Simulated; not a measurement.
# Timings for SiP2H2F: HF and r²SCAN

SiP2H2F has 6 atoms, and is taken here as neutral and with spin multiplicity 2. A run at the r²SCAN-D4/def2-SVP level (78 basis functions) needed 4.2 s, on 1 thread of an Intel Xeon 6975P-C (Granite Rapids).

Neighbour distances: P–P 2.10 Å, Si–P 2.31 to 2.65 Å, Si–F 1.64 Å, P–H 1.40 Å. Single points, computed with an electronic-structure code. Settings: unrestricted. Each one ran with 1 thread of an Intel Xeon 6975P-C (Granite Rapids).

| Method | Basis | Energy (hartree) | Wall time | Notes |
| --- | --- | --- | --- | --- |
| r²SCAN-D4 | def2-SVP (78 functions) | −1072.73853 | 4.2 s | no search from other starts |
| HF | STO-3G (34 functions) | −1058.58096 | 0.38 s |  |

No cost ratio is given, since the runs differ in settings. A busy host probably lengthened the run of r²SCAN-D4/def2-SVP.

The r²SCAN-D4/def2-SVP run was launched with `dft run input.yaml --threads 1 --pin off --max-ram 2610MiB --events-out events.jsonl --progress --plain --runs-dir runs`.

Each time is the wall time of a single run on a shared host, where other jobs can slow it. The times of the program are those of a development build of December 2026. Unless noted, its times include a search for a lower state from other starts. Results belong to these settings; their convergence is not shown here.
